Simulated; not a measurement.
# GeNH6OF at 2 levels of theory: results, times and hardware

GeNH6OF has 10 atoms, and is taken here as neutral and with spin multiplicity 1. A geometry optimisation at the B3LYP/def2-SVP level (104 basis functions) finished in 26 s, on 2 threads of an Arm Neoverse V2. Every run below took under a minute.

Neighbour distances at the start include: Ge–F 1.77 Å, Ge–N 1.89 Å, Ge–H 1.53 Å, O–H 0.97 to 0.99 Å. No bond of normal length joins GeNH4F and H2O, which come within 2.25 Å. Geometry optimisation, computed with an electronic-structure code. Settings: def2-SVP (104 functions). B3LYP took 26 s on 2 threads of an Arm Neoverse V2. Result: energy −2310.08194 hartree, dipole 2.36 D.

Neighbour distances at the start include: Ge–F 1.80 Å, Ge–N 1.90 Å, Ge–H 1.54 Å, O–H 0.98 to 0.99 Å. No bond of normal length joins GeNH4F and H2O, which come within 2.26 Å. Geometry optimisation, run with an electronic-structure code. Settings: def2-mTZVP (116 functions). BLYP-D4 took 17 s on 2 threads of an Arm Neoverse V2. Result: energy −2310.59140 hartree, dipole 2.33 D.

The B3LYP/def2-SVP run was launched with `dft run input.yaml --threads 2 --pin off --max-ram 3072MiB --backend cpu --events-out ev --progress --plain --runs-dir out`.

Times are wall-clock times, each measured once on a shared host, where other jobs can slow it. The program was a development build of December 2026, and later builds may differ in speed. Unless noted, its times include a search for a lower state from other starts. The results hold for the settings shown, and need not be converged.
